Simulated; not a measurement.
# The cost of calculations on CH4FSiSn

CH4FSiSn (SMILES C[SiH]=[Sn][F]) has 8 atoms, and is taken here as neutral and with spin multiplicity 2. A run at the CCSD(T)/def2-SVP level (92 basis functions) needed 13 s, on 2 threads of an Intel Xeon 6975P-C (Granite Rapids).

Neighbour distances include: Sn–Si 2.65 Å, Sn–F 2.02 Å, Si–C 1.90 Å, Si–H 1.51 Å. Single points, run with an electronic-structure code. Settings: unrestricted; core potential. Each run used 2 threads of an Intel Xeon 6975P-C (Granite Rapids).

| Method | Basis | Energy (hartree) | Correlation energy (hartree) | Wall time | Notes |
| --- | --- | --- | --- | --- | --- |
| MP2 | def2-TZVPP (210 functions) | −642.83974 | −0.84073 | 6.6 s | 11 frozen orbitals |
| CCSD(T) | def2-SVP (92 functions) | −642.28140 | −0.56631 | 13 s | 11 frozen orbitals |

No ratio is drawn from the two times, since the runs differ in settings.

Another geometry was used too. Neighbour distances include: Sn–Si 2.53 Å, Sn–F 2.07 Å, Si–C 1.92 Å, Si–H 1.48 Å. Single point, run with an electronic-structure code. Settings: def2-SVP (92 functions); unrestricted; no search from other starts; core potential. r²SCAN-D4 took 1.3 s on 2 threads of an Intel Xeon 6975P-C (Granite Rapids). Result: energy −643.93009 hartree.

The CCSD(T)/def2-SVP run was launched with `dft run input.yaml --threads 2 --pin off --max-ram 4350MiB --events-out events.jsonl --progress --plain --runs-dir runs`.

Each time is the wall time of a single run on a host shared with other jobs, which makes it rough. The times of the program are those of a development build of December 2026. Unless noted, its times include a search for a lower state from other starts. Results belong to these settings; their convergence is not shown here.
